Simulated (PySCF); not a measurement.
# What WP04 and B3LYP cost for C4H3BrN2Se

C4H3BrN2Se (SMILES [SeH]c1ncc(Br)cn1) has 11 atoms, and is taken here as neutral and with spin multiplicity 1. A run at the B3LYP/def2-SVP level (163 basis functions) needed 11 s in PySCF, on 1 thread of an Arm Neoverse V2. Every run below took under a minute.

Neighbour distances include: C–Br 1.89 Å, C–Se 1.87 Å, C–N 1.32 to 1.33 Å, C–C 1.39 Å. NMR calculation, computed with PySCF 2.14.0 (with in-house routines). Settings: pcSseg-1 (199 functions); density fitting; continuum solvent, benzene. WP04 took 29 s on 1 thread of an Arm Neoverse V2. Result: mean C shielding 9.9 ppm, mean H shielding 24.96 ppm, HOMO–LUMO gap 4.19 eV.

The geometry is the same as above. Single point, run with PySCF 2.14.0 (with in-house routines). Settings: def2-SVP (163 functions); density fitting; continuum solvent, benzene. B3LYP took 11 s on 1 thread of an Arm Neoverse V2. Result: energy −5238.68820 hartree, HOMO–LUMO gap 4.79 eV, dipole 1.28 D.

Each time is the wall time of a single run on a shared host, where other jobs can slow it. The results hold for the settings shown, and need not be converged.
